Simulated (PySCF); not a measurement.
The cost of calculations on C3H6NO

C3H6NO (SMILES C[N]C(C)=O) has 11 atoms, and is taken here as neutral and with spin multiplicity 2. A run at the B3LYP-D3(BJ)/def2-TZVP level (191 basis functions) took 17 s in PySCF, on 1 thread of an Arm Neoverse V2. Every run below took under a minute.

Neighbour distances: C–O 1.22 Å, C–N 1.38 to 1.42 Å, C–C 1.50 Å, C–H 1.10 to 1.11 Å. Single points, run with PySCF 2.14.0 (with in-house routines). Settings: def2-TZVP (191 functions); unrestricted; density fitting. Each run used 1 thread of an Arm Neoverse V2.

Method        Energy (hartree)  Dipole (D)  Wall time
OPBE          −247.83243        1.99        20 s
B3LYP-D3(BJ)  −247.96472        2.13        17 s
HSE06         −247.68130        2.15        28 s
PBE0-D3(BJ)   −247.66494        2.14        18 s

With matching settings and hardware, PBE0-D3(BJ) took about 0.90 times as long as OPBE. A ratio under one can come from fewer iterations or a quieter host.

Times are wall-clock times, each measured once on a host shared with other jobs, which makes it rough. Results belong to these settings; their convergence is not shown here.
